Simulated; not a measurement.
BSiH4O at 6 levels of theory: results, times and hardware

BSiH4O (SMILES BO[SiH2+]) has 7 atoms, and is taken here with a charge of +1 and with spin multiplicity 1. A run at the CCSD(T)/def2-TZVPP level (160 basis functions) took 9.5 s, on 2 threads of an Intel Xeon Platinum 8488C (Sapphire Rapids). Every run below took under ten seconds.

Neighbour distances: Si–O 1.55 Å, B–O 1.39 Å, Si–H 1.47 Å, B–H 1.19 Å. Single points, computed with an electronic-structure code. Settings: def2-TZVPP (160 functions). Each one ran with 2 threads of an Intel Xeon Platinum 8488C (Sapphire Rapids).

Method     Energy (hartree)  Correlation energy (hartree)  HOMO–LUMO gap (eV)  Wall time  Notes
PBE-D4     −391.47707        –                             –                   1.1 s
r²SCAN-D4  −391.67249        –                             –                   1.6 s
B3LYP-D4   −391.79659        –                             –                   1.2 s
PBE0-D4    −391.51383        –                             5.67                1.3 s
ωB97M-V    −391.69622        –                             –                   3.3 s
CCSD(T)    −391.11340        −0.47047                      –                   9.5 s      7 frozen orbitals

With matching settings and hardware, r²SCAN-D4 took about 1.5 times as long as PBE-D4, ωB97M-V about 3.0 times and CCSD(T) about 8.6 times.

The CCSD(T) run was launched with:
    dft run in.yaml --threads 2 --pin off --events-out ev --progress --plain --max-ram 4352MiB

Times are wall-clock times, each measured once on a host shared with other jobs, which makes it rough. The times of the program are those of a development build of December 2026. Unless noted, its times include a search for a lower state from other starts. The results hold for the settings shown, and need not be converged.
